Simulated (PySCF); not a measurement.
# What ωB97X-D and PBE0 cost for C5H11N

C5H11N (SMILES C=CN(C)CC) has 17 atoms, and is taken here as neutral and with spin multiplicity 1. An NMR calculation at the PBE0/pcSseg-1 level (157 basis functions) needed 13 s in PySCF, on 1 thread of an Arm Neoverse V2. Every run below took under a minute.

Neighbour distances: C–N 1.37 to 1.44 Å, C–C 1.35 to 1.52 Å, C–H 1.09 to 1.11 Å. TDDFT calculation with polarisability, computed with PySCF 2.14.0 (with in-house routines). Settings: def2-SVPD (208 functions); density fitting; continuum solvent, tetrahydrofuran. ωB97X-D (6 singlets) took 23 s on 1 thread of an Arm Neoverse V2. Result: lowest singlet excitation 5.76 eV, HOMO–LUMO gap 9.85 eV.

The geometry is the same as above. NMR calculation, computed with PySCF 2.14.0 (with in-house routines). Settings: pcSseg-1 (157 functions); density fitting; continuum solvent, water. PBE0 took 13 s on 1 thread of an Arm Neoverse V2. Result: mean C shielding 118.7 ppm, mean H shielding 28.50 ppm, HOMO–LUMO gap 6.69 eV.

Times are wall-clock times, each measured once on a host shared with other jobs, which makes it rough. The results hold for the settings shown, and need not be converged.
